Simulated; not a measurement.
# CH4SbSi: results and run times by method

CH4SbSi (SMILES [SiH2][CH]=[SbH]) has 7 atoms, and is taken here as neutral and with spin multiplicity 2. A run at the r²SCAN-D4/def2-SVP level (78 basis functions) finished in 4.2 s, on 1 thread of an Intel Xeon Platinum 8259CL (Cascade Lake).

Neighbour distances include: C–Sb 2.10 Å, Si–C 1.77 Å, Sb–H 1.73 Å, Si–H 1.46 Å. Single points, run with an electronic-structure code. Settings: unrestricted. Each run used 1 thread of an Intel Xeon Platinum 8259CL (Cascade Lake).
- r²SCAN-D4 (def2-SVP, 78 functions; no search from other starts; core potential): 4.2 s; energy −570.09150 hartree
- HF (STO-3G, 45 functions): 2.0 s; energy −6576.61066 hartree

No cost ratio is given, since the runs differ in settings. ⟨S²⟩ of the unrestricted determinant reaches 1.33, against 0.75 for a pure spin state.

The r²SCAN-D4/def2-SVP run was launched with `dft run input.yaml --threads 1 --pin off --max-ram 2610MiB --events-out events.jsonl --progress --plain --runs-dir runs`.

Times are wall-clock times, each measured once on a shared host, where other jobs can slow it. The times of the program are those of a development build of December 2026. Unless noted, its times include a search for a lower state from other starts. Results belong to these settings; their convergence is not shown here.
